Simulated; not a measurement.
# The cost of calculations on NaBBrF

NaBBrF has 4 atoms, and is taken here as neutral and with spin multiplicity 1. A run at the CCSD(T)/def2-TZVPP level (142 basis functions) took 47 s, on 2 threads of an Arm Neoverse V1. Every run below took under a minute.

Neighbour distances: Na–Br 2.68 Å, B–Br 2.42 Å, Na–B 2.45 Å, B–F 1.28 Å. Single points, run with an electronic-structure code. Settings: def2-TZVPP (142 functions). Each one ran with 2 threads of an Arm Neoverse V1.

| Method | Energy (hartree) | Correlation energy (hartree) | HOMO–LUMO gap (eV) | Wall time | Notes |
| --- | --- | --- | --- | --- | --- |
| PBE-D4 | −2860.62648 | – | – | 2.2 s |  |
| r²SCAN-D4 | −2861.16093 | – | – | 5.5 s |  |
| B3LYP-D4 | −2861.31260 | – | – | 3.2 s |  |
| PBE0-D4 | −2860.73253 | – | 4.45 | 2.8 s |  |
| ωB97M-V | −2861.07440 | – | – | 11 s |  |
| CCSD(T) | −2859.34492 | −0.82471 | – | 47 s | 12 frozen orbitals |

With matching settings and hardware, r²SCAN-D4 took about 2.6 times as long as PBE-D4, ωB97M-V about 5.1 times and CCSD(T) about 22 times.

The CCSD(T) run was launched with `dft run in.yaml --threads 2 --pin off --events-out ev --progress --plain --max-ram 4352MiB`.

Times are wall-clock times, each measured once on a host shared with other jobs, which makes it rough. The times of the program are those of a development build of December 2026. Unless noted, its times include a search for a lower state from other starts. The results hold for the settings shown, and need not be converged.
